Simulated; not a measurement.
How long does r²SCAN take for Si3F?

Si3F has 4 atoms, and is taken here with a charge of +1 and with spin multiplicity 1. A run at the r²SCAN-D4/def2-SVP level (68 basis functions) took 4.2 s, on 1 thread of an AMD EPYC (Zen 3). Every run below took under ten seconds.

Neighbour distances: Si–Si 2.27 Å, Si–F 1.68 Å. Single points, run with an electronic-structure code. Hardware for each run: 1 thread of an AMD EPYC (Zen 3).

Method     Basis                    Energy (hartree)  HOMO–LUMO gap (eV)  Wall time  Notes
r²SCAN-D4  def2-SVP (68 functions)  −967.43668        0.96                4.2 s      no search from other starts
HF         STO-3G (32 functions)    −954.48613        –                   1.1 s

No ratio is drawn from the two times, since the runs differ in settings.

The r²SCAN-D4/def2-SVP run was launched with:
    dft run input.yaml --threads 1 --pin off --max-ram 2610MiB --events-out events.jsonl --progress --plain --runs-dir runs

Each time is the wall time of a single run on a host shared with other jobs, which makes it rough. The times of the program are those of a development build of December 2026. Unless noted, its times include a search for a lower state from other starts. Results belong to these settings; their convergence is not shown here.
